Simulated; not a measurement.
# Timings for C2H3NO2: HF and r²SCAN0

C2H3NO2 has 8 atoms, and is taken here with a charge of −1 and with spin multiplicity 2. A run at the r²SCAN0/cc-pVDZ level (85 basis functions) needed 5.5 s, on 2 threads of an Arm Neoverse N1.

Neighbour distances include: C–O 1.35 to 1.37 Å, C–N 1.23 Å, C–C 1.31 Å, O–H 0.96 Å. Single points, computed with an electronic-structure code. Each run used 2 threads of an Arm Neoverse N1.
- HF (6-31G*, 76 functions; restricted open-shell; also forces): 1.6 s; energy −281.45365 hartree
- r²SCAN0 (cc-pVDZ, 85 functions; unrestricted): 5.5 s; energy −282.89420 hartree

No cost ratio is given, since the runs differ in settings.

The r²SCAN0/cc-pVDZ run was launched with `dft run in.yaml --threads 2 --pin off --events-out ev --progress --plain --max-ram 4352MiB`.

Times are wall-clock times, each measured once on a host shared with other jobs, which makes it rough. The times of the program are those of a development build of December 2026. Unless noted, its times include a search for a lower state from other starts. Results belong to these settings; their convergence is not shown here.
